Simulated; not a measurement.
What r²SCAN and CCSD(T) cost for MoH2SO3

MoH2SO3 (SMILES [O]=[Mo]([OH])([OH])=[S]) has 7 atoms, and is taken here as neutral and with spin multiplicity 3, which need not be its ground state. A run at the CCSD(T)/def2-SVP level (101 basis functions) finished in 92 s, on 2 threads of an Arm Neoverse V1.

Neighbour distances: Mo–S 2.34 Å, Mo–O 1.67 to 1.88 Å, O–H 0.96 to 0.97 Å. Single points, computed with an electronic-structure code. Settings: unrestricted; core potential. Hardware for each run: 2 threads of an Arm Neoverse V1.

Method   Basis                       Energy (hartree)  Correlation energy (hartree)  Wall time  Notes
MP2      def2-TZVPP (219 functions)  −692.42683        −1.41817                      64 s       8 frozen orbitals
CCSD(T)  def2-SVP (101 functions)    −691.63445        −1.08691                      92 s       8 frozen orbitals

No cost ratio is given, since the runs differ in settings.

Another geometry was used too. Neighbour distances: Mo–S 2.12 Å, Mo–O 1.67 to 1.86 Å, O–H 0.96 Å. Single point, run with an electronic-structure code. Settings: def2-TZVPD (224 functions); unrestricted; core potential. PBE0 took 47 s on 2 threads of an Arm Neoverse V1. Result: energy −693.07557 hartree.

Another geometry was used too. Neighbour distances: Mo–S 2.32 Å, Mo–O 1.63 to 1.80 Å, O–H 0.96 Å. Single point, computed with an electronic-structure code. Settings: def2-SVP (101 functions); unrestricted; no search from other starts; core potential. r²SCAN-D4 took 5.7 s on 2 threads of an Arm Neoverse V1. Result: energy −692.90859 hartree.

The CCSD(T)/def2-SVP run was launched with:
    dft run input.yaml --threads 2 --pin off --max-ram 5220MiB --events-out events.jsonl --progress --plain --runs-dir runs

Each time is the wall time of a single run on a shared host, where other jobs can slow it. The times of the program are those of a development build of December 2026. Unless noted, its times include a search for a lower state from other starts. Results belong to these settings; their convergence is not shown here.
